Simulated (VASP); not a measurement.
What PBEsol and HSE06 cost for Ca11Mg5O16

The system is a periodic cell of composition Ca11Mg5O16. A run at the HSE06 level (64 atoms, 1×1×1 k mesh) finished in 9.9 min in VASP, on one NVIDIA H100 GPU and 1 MPI rank on an AMD EPYC 7R13 (Zen 3).

Cell: 64 atoms, space group P1, edges of 9.226 Å, angles of 90°, 12.27 Å³ per atom. Single points with forces and stress, run with VASP 6.6.1. Settings: plane waves to 520 eV with PAW (Ca_sv, Mg, O); no spin polarisation.

Method  k mesh         Gap (eV)  Pressure (GPa)  Largest force (eV/Å)  Wall time  Hardware                                               Notes
PBEsol  1×1×1 shifted  5.65      0.4             0.062                 9.4 min    1 MPI rank, Intel Xeon Platinum 8259CL (Cascade Lake)
HSE06   1×1×1          5.78      3.5             0.187                 9.9 min    1 × NVIDIA H100 + 1 MPI rank, AMD EPYC 7R13 (Zen 3)    PRECFOCK = Fast

No cost ratio is given, since the runs differ in hardware and settings. The time of HSE06 includes a first step with PBE, which took 96 s.

Each step of the HSE06 run was launched with:
    mpirun -np 1 vasp_gam > vasp.out

Each time is the wall time of a single run on a shared host, where other jobs can slow it. Other jobs may have used the GPU too. Gaps are read on the k mesh, which can miss the band edges. Results belong to these settings; their convergence is not shown here.
